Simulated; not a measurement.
# The cost of calculations on AlBSiAsH2

AlBSiAsH2 has 6 atoms, and is taken here with a charge of −1 and with spin multiplicity 1. A run at the CCSD(T)/def2-SVPD level (122 basis functions) took 12 s, on 2 threads of an Arm Neoverse V1.

Neighbour distances include: Al–As 2.36 Å, B–As 2.01 Å, Al–Si 2.36 Å, B–Si 1.97 Å. Single points, computed with an electronic-structure code. Each run used 2 threads of an Arm Neoverse V1.

| Method | Basis | Energy (hartree) | Correlation energy (hartree) | HOMO–LUMO gap (eV) | Wall time | Notes |
| --- | --- | --- | --- | --- | --- | --- |
| PBE0 | def2-TZVPD (195 functions) | −2793.37635 | – | 3.35 | 7.5 s | also forces |
| MP2 | def2-TZVPPD (221 functions) | −2791.49419 | −0.57585 | – | 6.6 s | 20 frozen orbitals |
| CCSD(T) | def2-SVPD (122 functions) | −2790.98690 | −0.55343 | – | 12 s | 20 frozen orbitals |

No ratio to PBE0/def2-TZVPD is drawn for MP2/def2-TZVPPD or CCSD(T)/def2-SVPD, since the runs differ in settings.

The CCSD(T)/def2-SVPD run was launched with `dft run input.yaml --threads 2 --pin off --max-ram 4350MiB --events-out events.jsonl --progress --plain --runs-dir runs`.

Times are wall-clock times, each measured once on a host shared with other jobs, which makes it rough. The program was a development build of December 2026, and later builds may differ in speed. Unless noted, its times include a search for a lower state from other starts. Results belong to these settings; their convergence is not shown here.
